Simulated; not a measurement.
# CH5KSSn: results and run times by method

CH5KSSn has 9 atoms, and is taken here as neutral and with spin multiplicity 1. A run at the r²SCAN-D4/def2-SVP level (107 basis functions) took 14 s, on 2 threads of an Intel Xeon at 2.5 GHz (Skylake/Cascade Lake).

Neighbour distances include: Sn–S 2.43 Å, Sn–C 2.25 Å, K–S 3.14 Å, K–H 1.84 Å. Single points, computed with an electronic-structure code. Each run used 2 threads of an Intel Xeon at 2.5 GHz (Skylake/Cascade Lake).
- r²SCAN-D4 (def2-SVP, 107 functions; no search from other starts; core potential): 14 s; energy −1253.24752 hartree
- HF (STO-3G, 59 functions): 3.6 s; energy −6989.79094 hartree

No cost ratio is given, since the runs differ in settings.

The r²SCAN-D4/def2-SVP run was launched with `dft run input.yaml --threads 2 --pin off --max-ram 4350MiB --events-out events.jsonl --progress --plain --runs-dir runs`.

Each time is the wall time of a single run on a shared host, where other jobs can slow it. The program was a development build of December 2026, and later builds may differ in speed. Unless noted, its times include a search for a lower state from other starts. The results hold for the settings shown, and need not be converged.
